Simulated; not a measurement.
# Timings for BNHOF: r²SCAN, CCSD(T) and more

BNHOF (SMILES O[N][B+]F) has 5 atoms, and is taken here with a charge of +1 and with spin multiplicity 2. A run at the CCSD(T)/def2-SVP level (61 basis functions) finished in 4.2 s, on 1 thread of an Arm Neoverse V1.

Neighbour distances: N–O 1.30 Å, B–F 1.25 Å, B–N 1.34 Å, O–H 0.99 Å. Single points, run with an electronic-structure code. Settings: unrestricted. Each one ran with 1 thread of an Arm Neoverse V1.
- MP2 (def2-TZVPP, 138 functions; 4 frozen orbitals): 6.6 s; energy −254.51058 hartree, correlation energy −0.73008 hartree
- CCSD(T) (def2-SVP, 61 functions; 4 frozen orbitals): 4.2 s; energy −254.07864 hartree, correlation energy −0.61333 hartree

No cost ratio is given, since the runs differ in settings.

Another geometry was used too. Neighbour distances: N–O 1.26 Å, B–F 1.24 Å, B–N 1.28 Å, O–H 1.00 Å. Single point, computed with an electronic-structure code. Settings: def2-SVP (61 functions); unrestricted; no search from other starts. r²SCAN-D4 took 2.5 s on 1 thread of an Arm Neoverse V1. Result: energy −254.57488 hartree.

The CCSD(T)/def2-SVP run was launched with `dft run input.yaml --threads 1 --pin off --max-ram 2610MiB --events-out events.jsonl --progress --plain --runs-dir runs`.

Times are wall-clock times, each measured once on a shared host, where other jobs can slow it. The program was a development build of December 2026, and later builds may differ in speed. Unless noted, its times include a search for a lower state from other starts. The results hold for the settings shown, and need not be converged.
